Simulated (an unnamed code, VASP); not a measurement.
# B2C22 at 3 levels of theory: results, times and hardware

The system is a supercell of composition B2C22. A run at the HSE06 level (24 atoms, 1×1×1 shifted k mesh) finished in 2.0 min in VASP, with 1 MPI rank on an Intel Xeon (Emerald Rapids).

Cell: 24 atoms, edges of 5.026, 5.026 and 7.539 Å, angles of 60°, 5.61 Å³ per atom. Single points with forces and stress, run with VASP 6.6.1. Settings: a 1×1×1 shifted k mesh; no spin polarisation; symmetry off. Hardware for each run: 1 MPI rank on an Intel Xeon (Emerald Rapids).

| Method | Basis | Pressure (GPa) | Largest force (eV/Å) | Wall time | Notes |
| --- | --- | --- | --- | --- | --- |
| r²SCAN | PAW (B, C), 580 eV | 19.6 | 0.196 | 3.3 min |  |
| HSE06 | PAW (B, C), 520 eV | 13.6 | 0.375 | 2.0 min | PRECFOCK = Fast |

No cost ratio is given, since the runs differ in settings. The times of r²SCAN and HSE06 include a first step with PBE, which took 49 s and 25 s.

Starting cell: 24 atoms, edges of 5.026, 5.026 and 7.539 Å, angles of 60°, 5.61 Å³ per atom. Its atoms' positions may differ from those above. Relaxation of the atoms, computed with the unnamed code. Further output: populations. Settings: plane waves to 420 eV with PAW; a 1×1×1 shifted k mesh; no spin polarisation; symmetry off. PBEsol result: gap 0.88 eV.

Each step of the HSE06 run was launched with `mpirun -np 1 vasp_std > vasp.out`.

Times are wall-clock times, each measured once on a host shared with other jobs, which makes it rough. Gaps lie between the cell's highest filled and lowest empty level on the k mesh. The 1×1×1 mesh is coarse, and a denser one would cost more. The results hold for the settings shown, and need not be converged.
